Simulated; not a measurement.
# The cost of calculations on Al4

Al4 has 4 atoms, and is taken here as neutral and with spin multiplicity 3, which need not be its ground state. A run at the PBE0-D4/def2-TZVPD level (172 basis functions) finished in 37 s, on 4 threads of an Arm Neoverse N1. Every run below took under five minutes.

Neighbour distances: Al–Al 2.57 Å. Single points, computed with an electronic-structure code. Settings: def2-TZVPD (172 functions); unrestricted; no search from other starts. Each one ran with 4 threads of an Arm Neoverse N1.

| Method | Energy (hartree) | Wall time | Notes |
| --- | --- | --- | --- |
| PBE-D4 | −969.15197 | 47 s | started from an earlier run |
| r²SCAN-D4 | −969.55847 | 97 s | started from an earlier run |
| PBE0-D4 | −969.22157 | 37 s |  |

No ratio to PBE-D4 is drawn for r²SCAN-D4 or PBE0-D4, because of different settings or a start from an earlier run.

The PBE0-D4 run was launched with `dft run in.yaml --threads 4 --pin off --events-out ev --progress --plain --max-ram 3916MiB`.

Times are wall-clock times, each measured once on a host shared with other jobs, which makes it rough. The times of the program are those of a development build of December 2026. The results hold for the settings shown, and need not be converged.
